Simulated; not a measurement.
# C2H5AlFLi: results and run times by method

C2H5AlFLi has 10 atoms, and is taken here as neutral and with spin multiplicity 1. A run at the CCSD(T)/def2-SVP level (94 basis functions) needed 5.1 s, on 2 threads of an Arm Neoverse V2. Every run below took under ten seconds.

Neighbour distances include: Al–F 1.82 Å, Al–C 1.96 Å, Li–Al 2.53 Å, C–C 1.34 Å. Single points, computed with an electronic-structure code. Hardware for each run: 2 threads of an Arm Neoverse V2.
- PBE0 (def2-TZVPD, 219 functions; also forces): 7.2 s; energy −428.85113 hartree, HOMO–LUMO gap 6.09 eV, dipole 5.93 D
- MP2 (def2-TZVPP, 224 functions; 8 frozen orbitals): 3.9 s; energy −428.34587 hartree, correlation energy −0.71667 hartree
- CCSD(T) (def2-SVP, 94 functions; 8 frozen orbitals): 5.1 s; energy −427.92685 hartree, correlation energy −0.59826 hartree

No ratio to PBE0/def2-TZVPD is drawn for MP2/def2-TZVPP or CCSD(T)/def2-SVP, since the runs differ in settings.

The CCSD(T)/def2-SVP run was launched with `dft run input.yaml --threads 2 --pin off --max-ram 4350MiB --events-out events.jsonl --progress --plain --runs-dir runs`.

Times are wall-clock times, each measured once on a shared host, where other jobs can slow it. The program was a development build of December 2026, and later builds may differ in speed. Unless noted, its times include a search for a lower state from other starts. Results belong to these settings; their convergence is not shown here.
